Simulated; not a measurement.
Si2H3OClF2 at 11 levels of theory: results, times and hardware

Si2H3OClF2 (SMILES F[SiH](F)O[SiH2]Cl) has 9 atoms, and is taken here as neutral and with spin multiplicity 1. A run at the CCSD(T)/def2-TZVPP level (261 basis functions) needed 2.4 min, on 4 threads of an Intel Xeon Platinum 8175M (Skylake). Every run below took under five minutes.

Neighbour distances: Si–Cl 2.05 Å, Si–F 1.58 Å, Si–O 1.61 to 1.63 Å, Si–H 1.46 to 1.48 Å. Single points, computed with an electronic-structure code. Hardware for each run: 4 threads of an Intel Xeon Platinum 8175M (Skylake).

Method     Basis                       Energy (hartree)  Correlation energy (hartree)  HOMO–LUMO gap (eV)  Dipole (D)  Wall time  Notes
LDA        def2-TZVPP (261 functions)  −1310.73219       –                             6.81                –           1.4 s
BLYP-D4    def2-TZVPP (261 functions)  −1316.33250       –                             7.05                –           2.0 s
B97M-V     def2-TZVPP (261 functions)  −1315.99255       –                             7.68                –           7.5 s
r²SCAN-D4  def2-TZVPP (261 functions)  −1316.15891       –                             7.80                1.10        4.3 s      also forces
HSE06-D4   def2-TZVPP (261 functions)  −1315.65832       –                             8.52                –           4.0 s
LC-ωPBE    def2-TZVPP (261 functions)  −1315.89277       –                             14.30               –           3.0 s
PBE0-D4    def2-TZVPP (261 functions)  −1315.69077       –                             9.30                –           3.6 s
PBE-QIDH   def2-TZVPP (261 functions)  −1315.40965       –                             –                   –           6.0 s      18 frozen orbitals
MP2        def2-QZVPP (471 functions)  −1314.63374       −1.25548                      –                   –           21 s       18 frozen orbitals
RPA@PBE    def2-TZVPP (261 functions)  −1315.06057       −1.81112                      –                   –           4.7 s      18 frozen orbitals
CCSD(T)    def2-TZVPP (261 functions)  −1314.55658       −1.22436                      –                   –           2.4 min    18 frozen orbitals

At the same numerical settings on the same kind of machine, PBE-QIDH/def2-TZVPP took about 4.3 times as long as LDA/def2-TZVPP, RPA@PBE/def2-TZVPP about 3.4 times and CCSD(T)/def2-TZVPP about 100 times. No ratio to LDA/def2-TZVPP is drawn for r²SCAN-D4/def2-TZVPP or MP2/def2-QZVPP, since the runs differ in settings.

The CCSD(T)/def2-TZVPP run was launched with:
    dft run in.yaml --threads 4 --pin off --events-out ev --progress --plain --max-ram 10444MiB

Each time is the wall time of a single run on a host shared with other jobs, which makes it rough. The times of the program are those of a development build of December 2026. Unless noted, its times include a search for a lower state from other starts. The results hold for the settings shown, and need not be converged.
